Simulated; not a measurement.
# ZrTa23O59: results and run times by method

The system is a supercell of composition ZrTa23O59 with a charge of −1 per cell. A run at the HSE06 level (83 atoms, 1×1×1 k mesh) needed 3.1 min, on 8 threads of an Arm Neoverse V2, building on an earlier run. Every run below took under five minutes.

Cell: 83 atoms, edges of 13.272, 13.272 and 10.709 Å, angles of 90°, 90° and 50.9°, 17.63 Å³ per atom. Single points with forces, computed with an electronic-structure code. Settings: a 1×1×1 k mesh; no spin polarisation. Each one ran with 8 threads of an Arm Neoverse V2.

| Method | Basis | Gap (eV) | Largest force (eV/Å) | Wall time | Notes |
| --- | --- | --- | --- | --- | --- |
| PBEsol | PAW (an earlier set), 420 eV | 0.46 | 0.027 | 6.7 s | started from an earlier run |
| r²SCAN | PAW (an earlier set), 500 eV | 0.71 | 0.316 | 22 s |  |
| HSE06 | PAW (an earlier set), 420 eV | 1.24 | 0.514 | 3.1 min | started from an earlier run; also populations and analysis of states |

No ratio to PBEsol is drawn for r²SCAN or HSE06, since the runs differ in settings. From PBEsol to HSE06 the gap goes from 0.46 to 1.24 eV.

The HSE06 run was launched with `dft run input.yaml --threads 8 --pin off --max-ram 19783MiB --backend cpu --events-out ev --progress --plain --runs-dir out`.

Each time is the wall time of a single run on a host shared with other jobs, which makes it rough. The program was a development build of December 2026, and later builds may differ in speed. Gaps lie between the cell's highest filled and lowest empty level on the k mesh. Results belong to these settings; their convergence is not shown here.
